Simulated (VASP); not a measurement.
# NaGeSe at 2 levels of theory: results, times and hardware

The system is a crystal of composition NaGeSe. A run at the r²SCAN level (6 atoms, 4×4×3 k mesh) finished in 1.8 min in VASP, with 1 MPI rank on an Intel Xeon 6975P-C (Granite Rapids). Every run below took under five minutes.

Cell: 6 atoms, space group P4/nmm, edges of 4.211, 4.211 and 7.424 Å, angles of 90°, 21.94 Å³ per atom. Single point with forces and stress, computed with VASP 6.6.1. Settings: plane waves to 520 eV with PAW (Ge_d, Na_pv, Se); a 4×4×3 k mesh; no spin polarisation. PBE-D4 took 25 s with 1 MPI rank on an Intel Xeon 6975P-C (Granite Rapids). Result: no gap, pressure 0.0 GPa.

Another cell: 6 atoms, space group P4/nmm, edges of 4.357, 4.357 and 7.019 Å, angles of 90°, 22.21 Å³ per atom. Single point with forces and stress, computed with VASP 6.6.1. Settings: plane waves to 520 eV with PAW (Ge_d, Na_pv, Se); a 4×4×3 k mesh; no spin polarisation. r²SCAN took 1.8 min with 1 MPI rank on an Intel Xeon 6975P-C (Granite Rapids). Result: no gap, pressure −0.1 GPa, largest force 0.018 eV/Å.

The time of r²SCAN includes a first step with PBE, which took 25 s.

Each step of the r²SCAN run was launched with `mpirun -np 1 vasp_std > vasp.out`.

Each time is the wall time of a single run on a host shared with other jobs, which makes it rough. Results belong to these settings; their convergence is not shown here.
